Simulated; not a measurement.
What HF and r²SCAN cost for GaGeHOF

GaGeHOF (SMILES [OH][Ge][Ga][F]) has 5 atoms, and is taken here as neutral and with spin multiplicity 2. A run at the r²SCAN-D4/def2-SVP level (97 basis functions) took 1.8 s, on 2 threads of an Intel Xeon 6975P-C (Granite Rapids).

Neighbour distances: Ga–Ge 2.93 Å, Ga–F 1.89 Å, Ge–O 1.77 Å, O–H 0.96 Å. Single points, computed with an electronic-structure code. Settings: unrestricted. Hardware for each run: 2 threads of an Intel Xeon 6975P-C (Granite Rapids).

Method     Basis                    Energy (hartree)  Wall time  Notes
r²SCAN-D4  def2-SVP (97 functions)  −4176.83128       1.8 s      no search from other starts
HF         STO-3G (47 functions)    −4125.13608       7.2 s

No cost ratio is given, since the runs differ in settings. ⟨S²⟩ of the unrestricted determinant reaches 1.80, against 0.75 for a pure spin state.

The r²SCAN-D4/def2-SVP run was launched with:
    dft run input.yaml --threads 2 --pin off --max-ram 4350MiB --events-out events.jsonl --progress --plain --runs-dir runs

Each time is the wall time of a single run on a shared host, where other jobs can slow it. The times of the program are those of a development build of December 2026. Unless noted, its times include a search for a lower state from other starts. The results hold for the settings shown, and need not be converged.
